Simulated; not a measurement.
W2H4 at 3 levels of theory: results, times and hardware

W2H4 has 6 atoms, and is taken here as neutral and with spin multiplicity 1. A run at the PBE0-D4/def2-TZVPD level (122 basis functions) took 1.2 s, on 4 threads of an Arm Neoverse V2.

Neighbour distances: W–W 2.22 Å, W–H 1.74 to 1.82 Å. Single points, run with an electronic-structure code. Settings: def2-TZVPD (122 functions); core potential. Each run used 4 threads of an Arm Neoverse V2.

Method     Energy (hartree)  HOMO–LUMO gap (eV)  Wall time  Notes
PBE-D4     −136.49586        0.81                1.0 s      no search from other starts; started from an earlier run
r²SCAN-D4  −136.46686        1.20                2.2 s      no search from other starts; started from an earlier run
PBE0-D4    −136.36660        2.69                1.2 s

No ratio to PBE-D4 is drawn for r²SCAN-D4 or PBE0-D4, because of different settings or a start from an earlier run.

The PBE0-D4 run was launched with:
    dft run in.yaml --threads 4 --pin off --events-out ev --progress --plain --max-ram 3916MiB

Each time is the wall time of a single run on a host shared with other jobs, which makes it rough. The program was a development build of December 2026, and later builds may differ in speed. Unless noted, its times include a search for a lower state from other starts. Results belong to these settings; their convergence is not shown here.
